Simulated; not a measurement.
# What r²SCAN and CCSD(T) cost for C2H6BrFSi

C2H6BrFSi (SMILES C[SiH](F)CBr) has 11 atoms, and is taken here as neutral and with spin multiplicity 1. A run at the CCSD(T)/def2-SVP level (122 basis functions) needed 46 s, on 2 threads of an Intel Xeon at 2.5 GHz (Skylake/Cascade Lake). Every run below took under a minute.

Neighbour distances include: C–Br 1.96 Å, Si–F 1.64 Å, Si–C 1.86 to 1.88 Å, Si–H 1.49 Å. Single points, run with an electronic-structure code. Each run used 2 threads of an Intel Xeon at 2.5 GHz (Skylake/Cascade Lake).

| Method | Basis | Energy (hartree) | Correlation energy (hartree) | Wall time | Notes |
| --- | --- | --- | --- | --- | --- |
| MP2 | def2-TZVPP (267 functions) | −3041.19274 | −0.99977 | 31 s | 17 frozen orbitals |
| CCSD(T) | def2-SVP (122 functions) | −3040.41394 | −0.86285 | 46 s | 17 frozen orbitals |

No cost ratio is given, since the runs differ in settings.

Another geometry was used too. Neighbour distances include: C–Br 1.96 Å, Si–F 1.61 Å, Si–C 1.89 to 1.91 Å, Si–H 1.46 Å. Single point, computed with an electronic-structure code. Settings: def2-SVP (122 functions); no search from other starts. r²SCAN-D4 took 6.0 s on 2 threads of an Intel Xeon at 2.5 GHz (Skylake/Cascade Lake). Result: energy −3042.72313 hartree, HOMO–LUMO gap 5.69 eV.

The CCSD(T)/def2-SVP run was launched with `dft run input.yaml --threads 2 --pin off --max-ram 5220MiB --events-out events.jsonl --progress --plain --runs-dir runs`.

Each time is the wall time of a single run on a shared host, where other jobs can slow it. The times of the program are those of a development build of December 2026. Unless noted, its times include a search for a lower state from other starts. Results belong to these settings; their convergence is not shown here.
